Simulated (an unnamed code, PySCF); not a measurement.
# BSiN2H7 at 6 levels of theory: results, times and hardware

BSiN2H7 (SMILES NBN[SiH3]) has 11 atoms, and is taken here as neutral and with spin multiplicity 1. A run at the MP2/def2-TZVPP level (233 basis functions) finished in 4.2 s in the unnamed code, on 2 threads of an Arm Neoverse V2.

Neighbour distances include: Si–N 1.74 Å, B–N 1.41 to 1.43 Å, Si–H 1.49 to 1.50 Å, N–H 1.01 to 1.02 Å. Single points, computed with the unnamed code. Each run used 2 threads of an Arm Neoverse V2.
- PBE0 (def2-TZVPD, 217 functions; also forces): 6.3 s; energy −427.92991 hartree, HOMO–LUMO gap 7.20 eV, dipole 2.05 D
- MP2 (def2-TZVPP, 233 functions; 8 frozen orbitals): 4.2 s; energy −427.42403 hartree, correlation energy −0.65543 hartree
- CCSD(T) (def2-SVP, 95 functions; 8 frozen orbitals): 4.8 s; energy −427.09653 hartree, correlation energy −0.59261 hartree

No ratio to PBE0/def2-TZVPD is drawn for MP2/def2-TZVPP or CCSD(T)/def2-SVP, since the runs differ in settings.

Neighbour distances include: Si–N 1.74 Å, B–N 1.41 to 1.43 Å, Si–H 1.49 to 1.50 Å, N–H 1.01 to 1.02 Å. NMR calculations, computed with PySCF 2.14.0 (with in-house routines). Settings: pcSseg-2 (249 functions); density fitting. Each run used 1 thread of an AMD EPYC 9R45 (Zen 5).
- PBE: mean H shielding 27.50 ppm, HOMO–LUMO gap 5.38 eV
- B3LYP: mean H shielding 27.85 ppm, HOMO–LUMO gap 6.97 eV

Another geometry was used too. Neighbour distances include: Si–N 1.73 Å, B–N 1.40 to 1.42 Å, Si–H 1.46 to 1.47 Å, N–H 1.00 to 1.01 Å. Single point, run with the unnamed code. Settings: def2-SVP (95 functions); no search from other starts. r²SCAN-D4 took 1.8 s on 2 threads of an Arm Neoverse V2. Result: energy −427.84682 hartree, HOMO–LUMO gap 6.56 eV.

The MP2/def2-TZVPP run was launched with `dft run input.yaml --threads 2 --pin off --max-ram 4350MiB --events-out events.jsonl --progress --plain --runs-dir runs`.

Times are wall-clock times, each measured once on a host shared with other jobs, which makes it rough. The unnamed code was a development build of December 2026, and later builds may differ in speed. Unless noted, its times include a search for a lower state from other starts. The results hold for the settings shown, and need not be converged.
